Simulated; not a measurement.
# C4H7BSeSi: results and run times by method

C4H7BSeSi (SMILES Bc1[se]ccc1[SiH3]) has 14 atoms, and is taken here as neutral and with spin multiplicity 1. A run at the CCSD(T)/def2-SVP level (155 basis functions) finished in 1.9 min, on 2 threads of an Intel Xeon at 2.5 GHz (Skylake/Cascade Lake). Every run below took under five minutes.

Neighbour distances include: C–Se 1.84 to 1.89 Å, Si–C 1.89 Å, C–C 1.38 to 1.42 Å, B–C 1.52 Å. Single points, computed with an electronic-structure code. Hardware for each run: 2 threads of an Intel Xeon at 2.5 GHz (Skylake/Cascade Lake).

| Method | Basis | Energy (hartree) | Correlation energy (hartree) | Wall time | Notes |
| --- | --- | --- | --- | --- | --- |
| MP2 | def2-TZVPP (343 functions) | −2870.18356 | −1.13962 | 57 s | 19 frozen orbitals |
| CCSD(T) | def2-SVP (155 functions) | −2869.48457 | −1.03741 | 1.9 min | 19 frozen orbitals |

No cost ratio is given, since the runs differ in settings.

Another geometry was used too. Neighbour distances include: C–Se 1.84 to 1.90 Å, Si–C 1.89 Å, C–C 1.36 to 1.41 Å, B–C 1.52 Å. Single point, computed with an electronic-structure code. Settings: def2-SVP (155 functions); no search from other starts. r²SCAN-D4 took 7.5 s on 2 threads of an Intel Xeon at 2.5 GHz (Skylake/Cascade Lake). Result: energy −2871.84200 hartree, HOMO–LUMO gap 3.57 eV.

The CCSD(T)/def2-SVP run was launched with `dft run input.yaml --threads 2 --pin off --max-ram 5220MiB --events-out events.jsonl --progress --plain --runs-dir runs`.

Each time is the wall time of a single run on a shared host, where other jobs can slow it. The times of the program are those of a development build of December 2026. Unless noted, its times include a search for a lower state from other starts. Results belong to these settings; their convergence is not shown here.
